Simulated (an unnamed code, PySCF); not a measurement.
# How long does CCSD(T) take for C3H10B2O2?

C3H10B2O2 (SMILES BOBOC(C)C) has 17 atoms, and is taken here as neutral and with spin multiplicity 1. A run at the CCSD(T)/def2-SVP level (148 basis functions) needed 36 s in the unnamed code, on 4 threads of an Arm Neoverse V2.

Neighbour distances include: C–O 1.43 Å, B–O 1.33 to 1.36 Å, C–C 1.51 to 1.52 Å, C–H 1.10 Å. NMR calculations, computed with PySCF 2.14.0 (with in-house routines). Settings: pcSseg-1 (169 functions); density fitting. Each run used 1 thread of an Arm Neoverse N1.

| Method | Mean C shielding (ppm) | Mean H shielding (ppm) | HOMO–LUMO gap (eV) | Notes |
| --- | --- | --- | --- | --- |
| KT3 | 143.0 | 28.65 | 5.39 |  |
| PBE0 | 145.4 | 28.53 | 7.68 | continuum solvent, water |

Another geometry was used too. Neighbour distances include: C–O 1.43 Å, B–O 1.34 to 1.38 Å, C–C 1.51 to 1.52 Å, C–H 1.10 Å. Single points, computed with the unnamed code. Each one ran with 4 threads of an Arm Neoverse V2.

| Method | Basis | Energy (hartree) | Correlation energy (hartree) | Wall time | Notes |
| --- | --- | --- | --- | --- | --- |
| MP2 | def2-TZVPP (357 functions) | −319.97514 | −1.18885 | 9.0 s | 7 frozen orbitals |
| CCSD(T) | def2-SVP (148 functions) | −319.48199 | −1.05989 | 36 s | 7 frozen orbitals |

No cost ratio is given, since the runs differ in settings.

Another geometry was used too. Neighbour distances include: C–O 1.42 Å, B–O 1.30 to 1.35 Å, C–C 1.53 Å, C–H 1.09 to 1.10 Å. Single point, computed with the unnamed code. Settings: def2-SVP (148 functions); no search from other starts. r²SCAN-D4 took 1.5 s on 4 threads of an Arm Neoverse V2. Result: energy −320.17708 hartree.

The CCSD(T)/def2-SVP run was launched with `dft run input.yaml --threads 4 --pin off --max-ram 7830MiB --events-out events.jsonl --progress --plain --runs-dir runs`.

Times are wall-clock times, each measured once on a shared host, where other jobs can slow it. The unnamed code was a development build of December 2026, and later builds may differ in speed. Unless noted, its times include a search for a lower state from other starts. Results belong to these settings; their convergence is not shown here.
